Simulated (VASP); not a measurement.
# TiAl32O48: results and run times by method

The system is a supercell of composition TiAl32O48 with a charge of +3 per cell. A run at the r²SCAN level (81 atoms, 1×1×1 k mesh) needed 8.6 min in VASP, on one NVIDIA H100 GPU and 1 MPI rank on an AMD EPYC 7R13 (Zen 3).

Cell: 81 atoms, edges of 10.361 Å, angles of 55.3°, 8.65 Å³ per atom. Single points with forces, stress and populations, run with VASP 6.6.1. Settings: a 1×1×1 k mesh; spin-polarised; total moment held. Each one ran with one NVIDIA H100 GPU and 1 MPI rank on an AMD EPYC 7R13 (Zen 3).
- PBE (plane waves to 520 eV with PAW (Al, O, Ti_sv)): 3.8 min; largest force 0.027 eV/Å, net moment 1.00 μB
- r²SCAN (plane waves to 580 eV with PAW (Al, O, Ti_sv)): 8.6 min; largest force 0.124 eV/Å, net moment 1.00 μB

No ratio is drawn from the two times, since the runs differ in settings. The time of r²SCAN includes a first step with PBE, which took 3.3 min. A busy host probably lengthened the run of r²SCAN.

Each step of the r²SCAN run was launched with `mpirun -np 1 vasp_gam > vasp.out`.

Times are wall-clock times, each measured once on a shared host, where other jobs can slow it. Other jobs may have used the GPU too. The 1×1×1 mesh is coarse, and a denser one would cost more. Results belong to these settings; their convergence is not shown here.
